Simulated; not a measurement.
# What PBE and CCSD(T) cost for BH3TeO

BH3TeO (SMILES B[Te]O) has 6 atoms, and is taken here as neutral and with spin multiplicity 1. A run at the CCSD(T)/def2-TZVPP level (154 basis functions) needed 38 s, on 2 threads of an Arm Neoverse V2. Every run below took under a minute.

Neighbour distances: Te–O 1.97 Å, B–Te 2.08 Å, O–H 0.96 Å, B–H 1.19 Å. Single points, run with an electronic-structure code. Settings: def2-TZVPP (154 functions); core potential. Hardware for each run: 2 threads of an Arm Neoverse V2.
- PBE-D4: 1.4 s; energy −369.80438 hartree
- r²SCAN-D4: 2.6 s; energy −369.98002 hartree
- B3LYP-D4: 1.9 s; energy −370.03459 hartree
- PBE0-D4: 1.9 s; energy −369.82416 hartree, HOMO–LUMO gap 5.39 eV
- ωB97M-V: 6.5 s; energy −369.85837 hartree
- CCSD(T) (6 frozen orbitals): 38 s; energy −369.15141 hartree, correlation energy −0.83205 hartree

With matching settings and hardware, r²SCAN-D4 took about 1.9 times as long as PBE-D4, ωB97M-V about 4.7 times and CCSD(T) about 27 times.

The CCSD(T) run was launched with `dft run in.yaml --threads 2 --pin off --events-out ev --progress --plain --max-ram 4352MiB`.

Times are wall-clock times, each measured once on a host shared with other jobs, which makes it rough. The times of the program are those of a development build of December 2026. Unless noted, its times include a search for a lower state from other starts. Results belong to these settings; their convergence is not shown here.
